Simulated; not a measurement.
# How long does PBE0 take for BSi33NH46?

BSi33NH46 has 81 atoms, and is taken here with a charge of +1 and with spin multiplicity 2. A run at the PBE0-D4/def2-TZVP level (1559 basis functions) needed 63 s, on one NVIDIA H100 GPU and 11 threads of an AMD EPYC 7R13 (Zen 3).

Neighbour distances include: Si–Si 2.35 to 2.37 Å, Si–N 1.90 Å, B–Si 2.04 to 2.05 Å, B–N 1.63 Å. Single points, run with an electronic-structure code. Settings: def2-TZVP (1559 functions); unrestricted; no search from other starts; density fitting. Each one ran with one NVIDIA H100 GPU and 11 threads of an AMD EPYC 7R13 (Zen 3).
- LDA (started from an earlier run): 29 s; energy −9621.96441 hartree
- PBE-D4 (started from an earlier run): 32 s; energy −9656.18447 hartree
- PBE0-D4: 63 s; energy −9657.12438 hartree

No ratio to PBE-D4 is drawn for PBE0-D4, since the runs differ in settings.

The PBE0-D4 run was launched with `dft run in.yaml --threads 11 --pin off --events-out ev --progress --plain --max-ram 174080MiB --backend cuda --devices 0, --max-vram 75GiB`.

Each time is the wall time of a single run on a shared host, where other jobs can slow it. The times of the program are those of a development build of December 2026. The results hold for the settings shown, and need not be converged.
